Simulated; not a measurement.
# TiSiH3: results and run times by method

TiSiH3 has 5 atoms, and is taken here with a charge of +1 and with spin multiplicity 1. A run at the CCSDT(Q)/def2-SVP level (64 basis functions) needed 52 s, on 1 thread of an Arm Neoverse V2. Every run below took under five minutes.

Neighbour distances: Ti–Si 2.17 Å, Ti–H 1.89 to 1.91 Å, Si–H 1.51 to 1.66 Å. The geometry need not be a minimum. Single points, computed with an electronic-structure code. Settings: def2-SVP (64 functions). Each run used 1 thread of an Arm Neoverse V2.

| Method | Energy (hartree) | Correlation energy (hartree) | Wall time | Notes |
| --- | --- | --- | --- | --- |
| LDA | −1136.94852 | – | 7.5 s | unrestricted |
| PBE | −1139.80699 | – | 16 s | unrestricted |
| r²SCAN | −1140.12654 | – | 37 s | unrestricted |
| HF | −1138.56408 | – | 13 s | unrestricted |
| B3LYP | −1140.21981 | – | 28 s | unrestricted |
| HSE06 | −1139.84282 | – | 21 s | unrestricted |
| ωB97M-V | −1140.09266 | – | 84 s | unrestricted |
| B2PLYP | −1139.78860 | – | 34 s | 14 frozen orbitals; unrestricted |
| MP2 | −1138.71975 | −0.15569 | 12 s | 14 frozen orbitals; unrestricted; density fitting |
| RPA@PBE | −1138.88889 | −0.38623 | 20 s | 14 frozen orbitals; unrestricted |
| FIC-NEVPT4(SD)(8,8) | −1138.75749 | – | 25 s | frozen core |
| CCSD(T) | −1138.76634 | −0.23459 | 6.5 s | 14 frozen orbitals |
| CCSDT(Q) | −1138.77084 | −0.23909 | 52 s | 14 frozen orbitals |

At the same numerical settings on the same kind of machine, CCSD(T) took about 0.27 times as long as FIC-NEVPT4(SD)(8,8), and CCSDT(Q) about 2.1 times. A ratio under one can come from fewer iterations or a quieter host. ⟨S²⟩ of the unrestricted determinant reaches 0.97, against 0.00 for a pure spin state. CCSDT(Q) lies 4.50 millihartree below CCSD(T). The T1 diagnostic reaches 0.076, so coupled cluster is less dependable here than usual.

The CCSDT(Q) run was launched with `dft run in.yaml --threads 1 --pin off --events-out ev --progress --plain --max-ram 2393MiB`.

Times are wall-clock times, each measured once on a shared host, where other jobs can slow it. The times of the program are those of a development build of December 2026. Unless noted, its times include a search for a lower state from other starts. Results belong to these settings; their convergence is not shown here.
